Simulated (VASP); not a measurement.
# The cost of calculations on LiBa2RuO6

The system is a crystal of composition LiBa2RuO6. A run at the r²SCAN level (10 atoms, 7×7×7 k mesh) finished in 16 min in VASP, with 1 MPI rank on an Intel Xeon.

Cell: 10 atoms, space group Fm-3m, edges of 5.740 Å, angles of 60°, 13.38 Å³ per atom. Single point with forces and stress, computed with VASP 6.6.1. Settings: plane waves to 830 eV with PAW (Ba_sv, Li_sv, O, Ru_pv); a 7×7×7 k mesh; no spin polarisation. r²SCAN took 16 min with 1 MPI rank on an Intel Xeon. Result: no gap, pressure −3.7 GPa, largest force 0.829 eV/Å.

The forces show that the atoms are well away from equilibrium. The time of r²SCAN includes a first step with PBE, which took 3.8 min.

Another cell: 10 atoms, space group Fm-3m, edges of 5.682 Å, angles of 60°, 12.97 Å³ per atom. Single point with forces and stress, computed with VASP 6.6.1. Settings: plane waves to 750 eV with PAW (Ba_sv, Li_sv, O, Ru_pv); a 6×6×6 k mesh; no spin polarisation. PBE took 5.3 min with 1 MPI rank on an AMD EPYC (Zen 3). Result: no gap, pressure 6.6 GPa, largest force 0.762 eV/Å.

The forces show that the atoms are well away from equilibrium.

Each step of the r²SCAN run was launched with `mpirun -np 1 vasp_std > vasp.out`.

Times are wall-clock times, each measured once on a shared host, where other jobs can slow it. Results belong to these settings; their convergence is not shown here.
